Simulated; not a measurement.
# What PBE and CCSD(T) cost for C3H6FNO

C3H6FNO (SMILES CC(F)C(=N)O) has 12 atoms, and is taken here as neutral and with spin multiplicity 1. A run at the CCSD(T)/def2-TZVPP level (270 basis functions) took 5.3 min, on 4 threads of an Arm Neoverse V1. Every run below took under ten minutes.

Neighbour distances include: C–F 1.38 Å, C–O 1.34 Å, C–N 1.26 Å, C–C 1.51 Å. Single points, run with an electronic-structure code. Each one ran with 4 threads of an Arm Neoverse V1.

| Method | Basis | Energy (hartree) | Correlation energy (hartree) | HOMO–LUMO gap (eV) | Dipole (D) | Wall time | Notes |
| --- | --- | --- | --- | --- | --- | --- | --- |
| PBE-D4 | def2-TZVPP (270 functions) | −347.50770 | – | 5.58 | 1.70 | 2.8 s | also forces |
| r²SCAN-D4 | def2-TZVPP (270 functions) | −347.71618 | – | 6.14 | 1.78 | 5.5 s | also forces |
| PBE0-D4 | def2-TZVPP (270 functions) | −347.51906 | – | 8.27 | – | 2.9 s |  |
| ωB97M-V | def2-TZVPP (270 functions) | −347.77282 | – | 12.86 | 1.85 | 12 s | also forces |
| ωB97X-V | def2-TZVPP (270 functions) | −347.78275 | – | 13.12 | – | 8.0 s |  |
| B2PLYP | def2-TZVPP (270 functions) | −347.64114 | – | – | – | 6.5 s | 6 frozen orbitals |
| MP2 | def2-QZVPP (522 functions) | −347.28156 | −1.27657 | – | – | 32 s | 6 frozen orbitals |
| CCSD(T) | def2-TZVPP (270 functions) | −347.25271 | −1.26327 | – | – | 5.3 min | 6 frozen orbitals |

At the same numerical settings on the same kind of machine, r²SCAN-D4/def2-TZVPP took about 2.0 times as long as PBE-D4/def2-TZVPP, and ωB97M-V/def2-TZVPP about 4.3 times. No ratio to PBE-D4/def2-TZVPP is drawn for the other higher levels, since the runs differ in settings.

The CCSD(T)/def2-TZVPP run was launched with `dft run in.yaml --threads 4 --pin off --events-out ev --progress --plain --max-ram 10444MiB`.

Times are wall-clock times, each measured once on a shared host, where other jobs can slow it. The times of the program are those of a development build of December 2026. Unless noted, its times include a search for a lower state from other starts. Results belong to these settings; their convergence is not shown here.
